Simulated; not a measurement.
# Timings for C3H7FO2: PBE, CCSD(T) and more

C3H7FO2 (SMILES CC(F)OCO) has 13 atoms, and is taken here as neutral and with spin multiplicity 1. A run at the CCSD(T)/def2-TZVPP level (284 basis functions) finished in 4.5 s, on one NVIDIA H100 GPU and 2 threads of an AMD EPYC 7R13 (Zen 3).

Neighbour distances include: C–F 1.39 Å, C–O 1.38 to 1.41 Å, C–C 1.50 Å, O–H 0.96 Å. Single points, run with an electronic-structure code. Each run used one NVIDIA H100 GPU and 2 threads of an AMD EPYC 7R13 (Zen 3).

| Method | Basis | Energy (hartree) | Correlation energy (hartree) | HOMO–LUMO gap (eV) | Dipole (D) | Wall time | Notes |
| --- | --- | --- | --- | --- | --- | --- | --- |
| PBE-D4 | def2-TZVPP (284 functions) | −368.57284 | – | 7.02 | 1.91 | 4.0 s | also forces |
| r²SCAN-D4 | def2-TZVPP (284 functions) | −368.79403 | – | 8.16 | 1.96 | 4.4 s | also forces |
| PBE0-D4 | def2-TZVPP (284 functions) | −368.58745 | – | 9.62 | – | 3.4 s |  |
| ωB97M-V | def2-TZVPP (284 functions) | −368.84925 | – | 13.52 | 1.96 | 6.0 s | also forces |
| ωB97X-V | def2-TZVPP (284 functions) | −368.86357 | – | 14.06 | – | 3.8 s |  |
| B2PLYP | def2-TZVPP (284 functions) | −368.71846 | – | – | – | 2.4 s | 6 frozen orbitals |
| MP2 | def2-QZVPP (552 functions) | −368.35096 | −1.33459 | – | – | 4.5 s | 6 frozen orbitals |
| CCSD(T) | def2-TZVPP (284 functions) | −368.31753 | −1.31794 | – | – | 4.5 s | 6 frozen orbitals |

No ratio to PBE-D4/def2-TZVPP is drawn for the higher levels, because of different settings or a GPU on a shared host. A busy host probably lengthened the runs of PBE-D4/def2-TZVPP, r²SCAN-D4/def2-TZVPP and PBE0-D4/def2-TZVPP.

The CCSD(T)/def2-TZVPP run was launched with `dft run in.yaml --threads 2 --pin off --events-out ev --progress --plain --max-ram 22528MiB --backend cuda --devices 0, --max-vram 18GiB`.

Times are wall-clock times, each measured once on a shared host, where other jobs can slow it. Other jobs may have used the GPU too. The times of the program are those of a development build of December 2026. Unless noted, its times include a search for a lower state from other starts. The results hold for the settings shown, and need not be converged.
